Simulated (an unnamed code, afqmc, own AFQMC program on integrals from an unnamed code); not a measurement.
Timings for AuSiH3: PBE, CCSD(T) and more

AuSiH3 has 5 atoms, and is taken here as neutral and with spin multiplicity 3, which need not be its ground state. A run at the CCSD(T)/def2-QZVPP level (248 basis functions) finished in 41 s in the unnamed code, on one NVIDIA H100 GPU and 1 thread of an AMD EPYC 7R13 (Zen 3).

Neighbour distances: Au–Si 2.29 Å, Si–H 1.49 Å. Single points, run with the unnamed code. Settings: unrestricted; core potential.

Method    Basis                       Energy (hartree)  Correlation energy (hartree)  Wall time  Hardware                                           Notes
PBE       def2-TZVP (95 functions)    −426.81679        –                             12 s       1 thread, AMD EPYC 7R13 (Zen 3)
r²SCAN    def2-TZVP (95 functions)    −426.96368        –                             29 s       1 thread, AMD EPYC 7R13 (Zen 3)
B3LYP     def2-TZVP (95 functions)    −427.00690        –                             3.4 s      1 thread, AMD EPYC 7R13 (Zen 3)
PBE0      def2-TZVP (95 functions)    −426.80200        –                             3.2 s      1 thread, AMD EPYC 7R13 (Zen 3)
ωB97M-V   def2-TZVP (95 functions)    −426.80839        –                             17 s       1 thread, AMD EPYC 7R13 (Zen 3)
B2PLYP    def2-TZVP (95 functions)    −426.56832        –                             5.5 s      1 thread, AMD EPYC 7R13 (Zen 3)                    9 frozen orbitals
CCSD(T)   def2-TZVPP (140 functions)  −425.91357        −0.52376                      21 s       1 × NVIDIA H100 + 1 thread, AMD EPYC 7R13 (Zen 3)  9 frozen orbitals
CCSD(T)   def2-QZVPP (248 functions)  −425.95695        −0.55598                      41 s       1 × NVIDIA H100 + 1 thread, AMD EPYC 7R13 (Zen 3)  9 frozen orbitals
CCSDT(Q)  def2-SVP (65 functions)     −425.65813        −0.38576                      25 s       1 × NVIDIA H100 + 1 thread, AMD EPYC 7R13 (Zen 3)  9 frozen orbitals

No ratio to PBE/def2-TZVP is drawn for the higher levels, because of different hardware or settings or searches for a lower state.

The geometry is the same as above. Single point, run with afqmc (an in-house AFQMC program). Settings: def2-SVP (65 functions); unrestricted; 18 correlated electrons; integrals made beforehand. AFQMC/CISD (phaseless, with the CISD trial state; statistical error 0.15 millihartree) result: energy −425.65780 hartree.

The CCSD(T)/def2-QZVPP run was launched with:
    dft run in.yaml --threads 1 --pin off --events-out ev --progress --plain --max-ram 16896MiB --backend cuda --devices 0, --max-vram 18GiB

Times are wall-clock times, each measured once on a shared host, where other jobs can slow it. Other jobs may have used the GPU too. The times of the unnamed code are those of a development build of December 2026. Unless noted, its times include a search for a lower state from other starts. Results belong to these settings; their convergence is not shown here.
